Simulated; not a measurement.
# CH7GeO at 12 levels of theory: results, times and hardware

CH7GeO has 10 atoms, and is taken here as neutral and with spin multiplicity 2. A run at the CCSD(T)/def2-TZVPP level (208 basis functions) needed 3.4 min, on 8 threads of an Intel Xeon at 2.5 GHz. Every run below took under five minutes.

Neighbour distances: C–O 1.37 Å, Ge–H 1.53 to 1.59 Å, C–H 1.10 Å. No bond of normal length joins GeH4 and CH3O, which come within 1.56 Å. The geometry comes from a search for a transition state. Single points, run with an electronic-structure code. Settings: unrestricted. Each one ran with 8 threads of an Intel Xeon at 2.5 GHz.

| Method | Basis | Energy (hartree) | Correlation energy (hartree) | Wall time | Notes |
| --- | --- | --- | --- | --- | --- |
| LDA | def2-TZVPP (208 functions) | −2190.35625 | – | 2.8 s |  |
| PBE-D4 | def2-TZVPP (208 functions) | −2194.02920 | – | 4.6 s |  |
| B97M-V | def2-TZVPP (208 functions) | −2194.07555 | – | 12 s |  |
| r²SCAN-D4 | def2-TZVPP (208 functions) | −2194.41273 | – | 7.5 s |  |
| HF | STO-3G (35 functions) | −2167.00735 | – | 0.61 s |  |
| B3LYP-D4 | def2-TZVPP (208 functions) | −2194.55114 | – | 5.5 s |  |
| PBE0-D4 | def2-TZVPP (208 functions) | −2194.08923 | – | 7.0 s |  |
| ωB97M-V | def2-TZVPP (208 functions) | −2194.29380 | – | 23 s |  |
| PBE-QIDH | def2-TZVPP (208 functions) | −2193.73478 | – | 9.5 s | 11 frozen orbitals |
| MP2 | def2-QZVPP (413 functions) | −2193.12975 | −0.95613 | 43 s | 11 frozen orbitals |
| RPA@PBE | def2-TZVPP (208 functions) | −2193.20221 | −1.15098 | 10 s | 11 frozen orbitals |
| CCSD(T) | def2-TZVPP (208 functions) | −2192.85856 | −0.73308 | 3.4 min | 11 frozen orbitals |

No ratio to PBE-D4/def2-TZVPP is drawn for the higher levels, because of different settings or searches for a lower state.

The CCSD(T)/def2-TZVPP run was launched with `dft run in.yaml --threads 8 --pin off --events-out ev --progress --plain --max-ram 19148MiB`.

Times are wall-clock times, each measured once on a host shared with other jobs, which makes it rough. The program was a development build of December 2026, and later builds may differ in speed. Unless noted, its times include a search for a lower state from other starts. The results hold for the settings shown, and need not be converged.
